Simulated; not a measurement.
# C2H5BN: results and run times by method

C2H5BN (SMILES [BH-]1=NCC1) has 9 atoms, and is taken here with a charge of −1 and with spin multiplicity 1. A run at the r²SCAN-D4/def2-SVPD level (120 basis functions) needed 1.8 s, on 2 threads of an Intel Xeon Platinum 8259CL (Cascade Lake). Every run below took under ten seconds.

Neighbour distances include: C–N 1.46 Å, C–C 1.54 Å, B–N 1.38 Å, B–C 1.62 Å. Single points, run with an electronic-structure code. Each run used 2 threads of an Intel Xeon Platinum 8259CL (Cascade Lake).

| Method | Basis | Energy (hartree) | Wall time | Notes |
| --- | --- | --- | --- | --- |
| r²SCAN-D4 | def2-SVPD (120 functions) | −158.60164 | 1.8 s | no search from other starts |
| HF | STO-3G (25 functions) | −155.66764 | 0.14 s |  |

No ratio is drawn from the two times, since the runs differ in settings.

The r²SCAN-D4/def2-SVPD run was launched with `dft run input.yaml --threads 2 --pin off --max-ram 4350MiB --events-out events.jsonl --progress --plain --runs-dir runs`.

Times are wall-clock times, each measured once on a host shared with other jobs, which makes it rough. The program was a development build of December 2026, and later builds may differ in speed. Unless noted, its times include a search for a lower state from other starts. The results hold for the settings shown, and need not be converged.
